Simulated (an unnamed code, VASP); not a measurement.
# HgPb2Se3 at 2 levels of theory: results, times and hardware

The system is a crystal of composition HgPb2Se3. A relaxation of cell and atoms at the r²SCAN+rVV10 level (6 atoms, 4×4×8 k mesh) took 2.9 min in the unnamed code, on 2 threads of an Intel Xeon Platinum 8488C (Sapphire Rapids).

Starting cell: 6 atoms, space group Cmmm, edges of 9.313, 9.313 and 2.977 Å, angles of 90°, 90° and 143.6°, 25.56 Å³ per atom. Relaxation of cell and atoms, computed with the unnamed code. Further output: fields on a grid. Settings: plane waves to 500 eV with PAW; a 4×4×8 k mesh; no spin polarisation. r²SCAN+rVV10 took 2.9 min on 2 threads of an Intel Xeon Platinum 8488C (Sapphire Rapids). Result: relaxed volume 27.07 Å³/atom, no gap.

The cell is the same as at the start above. Single point with forces and stress, run with VASP 6.6.1. Settings: plane waves to 500 eV with PAW (Hg, Pb_d, Se); a 4×4×4 k mesh; no spin polarisation; PBEsol. Result: no gap, pressure 0.1 GPa, largest force 0.008 eV/Å.

The r²SCAN+rVV10 run was launched with `dft run input.yaml --threads 2 --pin off --max-ram 2211MiB --backend cpu --events-out ev --progress --plain --runs-dir out`.

Each time is the wall time of a single run on a host shared with other jobs, which makes it rough. The times of the unnamed code are those of a development build of December 2026. The 4×4×4 mesh is coarse, and a denser one would cost more. The results hold for the settings shown, and need not be converged.
